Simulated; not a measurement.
# The cost of calculations on SeBr

SeBr has 2 atoms, and is taken here as neutral and with spin multiplicity 4, which need not be its ground state. A run at the CCSD(T)/def2-QZVPP level (178 basis functions) finished in 92 s, on 1 thread of an Arm Neoverse V2. Every run below took under five minutes.

Neighbour distances: Se–Br 2.27 Å. Single points, computed with an electronic-structure code. Settings: def2-QZVPP (178 functions). Each one ran with 1 thread of an Arm Neoverse V2.

| Method | Energy (hartree) | Correlation energy (hartree) | Wall time | Notes |
| --- | --- | --- | --- | --- |
| BLYP | −4975.79952 | – | 3.8 s | unrestricted |
| PBE | −4974.98704 | – | 4.0 s | unrestricted |
| B97M-V | −4974.81302 | – | 15 s | unrestricted |
| r²SCAN | −4975.69761 | – | 9.5 s | unrestricted |
| HF | −4972.28508 | – | 7.5 s | unrestricted |
| B3LYP | −4975.78652 | – | 7.5 s | unrestricted |
| PBE0 | −4975.14059 | – | 7.5 s | unrestricted |
| ωB97M-V | −4975.43273 | – | 26 s | unrestricted |
| B2PLYP | −4974.89147 | – | 14 s | 28 frozen orbitals; unrestricted |
| CCSD(T) | −4972.63545 | −0.35716 | 92 s | 28 frozen orbitals; restricted open-shell |

No ratio to PBE is drawn for the higher levels, because of different settings or searches for a lower state.

The CCSD(T) run was launched with `dft run in.yaml --threads 1 --pin off --events-out ev --progress --plain --max-ram 2393MiB`.

Times are wall-clock times, each measured once on a host shared with other jobs, which makes it rough. The times of the program are those of a development build of December 2026. Unless noted, its times include a search for a lower state from other starts. Results belong to these settings; their convergence is not shown here.
